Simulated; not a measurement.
What PBE and r²SCAN cost for SrZr2O3

The system is a crystal of composition SrZr2O3. A run at the r²SCAN level (6 atoms, 6×6×10 k mesh) finished in 8.9 s, on 1 thread of an Intel Xeon 6975P-C (Granite Rapids).

Cell: 6 atoms, space group P6/mmm, edges of 5.477, 5.477 and 3.263 Å, angles of 90°, 90° and 120°, 14.13 Å³ per atom. Single points with forces and stress, computed with an electronic-structure code. Settings: a 6×6×10 k mesh; no spin polarisation. Hardware for each run: 1 thread of an Intel Xeon 6975P-C (Granite Rapids).

Method  Basis        Gap (eV)  Pressure (GPa)  Wall time  Notes
PBE     PAW, 420 eV  none      0.0             51 s       also bands on a path, DOS, Bader charges and populations
r²SCAN  PAW, 500 eV  none      −2.2            8.9 s

No ratio is drawn from the two times, since the runs differ in settings.

The r²SCAN run was launched with:
    dft run input.yaml --threads 1 --pin off --max-ram 2560MiB --backend cpu --events-out ev --progress --plain --runs-dir out

Times are wall-clock times, each measured once on a host shared with other jobs, which makes it rough. The program was a development build of December 2026, and later builds may differ in speed. The results hold for the settings shown, and need not be converged.
